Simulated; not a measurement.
The cost of calculations on Mg3H4

Mg3H4 has 7 atoms, and is taken here with a charge of −1 and with spin multiplicity 2. A run at the PBE0-D4/def2-TZVPD level (141 basis functions) finished in 6.0 s, on 4 threads of an Arm Neoverse V2. Every run below took under ten seconds.

Neighbour distances: Mg–Mg 2.75 to 3.41 Å, Mg–H 1.71 to 1.88 Å. Single points, computed with an electronic-structure code. Settings: def2-TZVPD (141 functions); unrestricted. Hardware for each run: 4 threads of an Arm Neoverse V2.

Method     Energy (hartree)  Wall time  Notes
PBE-D4     −602.24949        1.9 s      no search from other starts; started from an earlier run
r²SCAN-D4  −602.54098        5.5 s      no search from other starts; started from an earlier run
PBE0-D4    −602.30874        6.0 s

No ratio to PBE-D4 is drawn for r²SCAN-D4 or PBE0-D4, because of different settings or a start from an earlier run. The highest filled level lies above zero in at least one run, where the extra charge is then held only by the finite basis.

The PBE0-D4 run was launched with:
    dft run in.yaml --threads 4 --pin off --events-out ev --progress --plain --max-ram 3916MiB

Each time is the wall time of a single run on a host shared with other jobs, which makes it rough. The times of the program are those of a development build of December 2026. Unless noted, its times include a search for a lower state from other starts. The results hold for the settings shown, and need not be converged.
